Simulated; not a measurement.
# Timings for Sn8: PBE, PBE0 and more

Sn8 has 8 atoms, and is taken here with a charge of +1 and with spin multiplicity 2. A run at the PBE0-D4/def2-SVP level (208 basis functions) needed 28 s, on 4 threads of an Arm Neoverse V2.

Neighbour distances: Sn–Sn 2.84 to 3.19 Å. Single points, run with an electronic-structure code. Settings: def2-SVP (208 functions); unrestricted; no search from other starts; core potential. Each one ran with 4 threads of an Arm Neoverse V2.
- PBE-D4 (started from an earlier run): 12 s; energy −1714.54707 hartree
- r²SCAN-D4 (started from an earlier run): 28 s; energy −1715.14330 hartree
- PBE0-D4: 28 s; energy −1714.57809 hartree

No ratio to PBE-D4 is drawn for r²SCAN-D4 or PBE0-D4, because of different settings or a start from an earlier run.

The PBE0-D4 run was launched with `dft run in.yaml --threads 4 --pin off --events-out ev --progress --plain --max-ram 6963MiB`.

Each time is the wall time of a single run on a shared host, where other jobs can slow it. The program was a development build of December 2026, and later builds may differ in speed. The results hold for the settings shown, and need not be converged.
